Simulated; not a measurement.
C6H16Ge: results and run times by method

C6H16Ge has 23 atoms, and is taken here with a charge of +1 and with spin multiplicity 2. A run at the B3LYP-D4/def2-TZVP level (330 basis functions) finished in 19 s, on one NVIDIA H100 GPU and 2 threads of an AMD EPYC 7R13 (Zen 3), building on an earlier run.

Neighbour distances: Ge–C 1.96 to 1.97 Å, C–C 1.53 Å, C–H 1.10 to 1.11 Å. Single points, run with an electronic-structure code. Settings: def2-TZVP (330 functions); unrestricted; no search from other starts. Hardware for each run: one NVIDIA H100 GPU and 2 threads of an AMD EPYC 7R13 (Zen 3).

Method    Energy (hartree)  Wall time  Notes
PBE-D4    −2314.40677       15 s       started from an earlier run
B3LYP-D4  −2315.13578       19 s       started from an earlier run
PBE0-D4   −2314.50004       14 s

No ratio to PBE-D4 is drawn for B3LYP-D4 or PBE0-D4, because of different settings or a start from an earlier run.

The B3LYP-D4 run was launched with:
    dft run in.yaml --threads 2 --pin off --events-out ev --progress --plain --max-ram 32768MiB --backend cuda --devices 0, --max-vram 18GiB

Each time is the wall time of a single run on a shared host, where other jobs can slow it. Other jobs may have used the GPU too. The times of the program are those of a development build of December 2026. The results hold for the settings shown, and need not be converged.
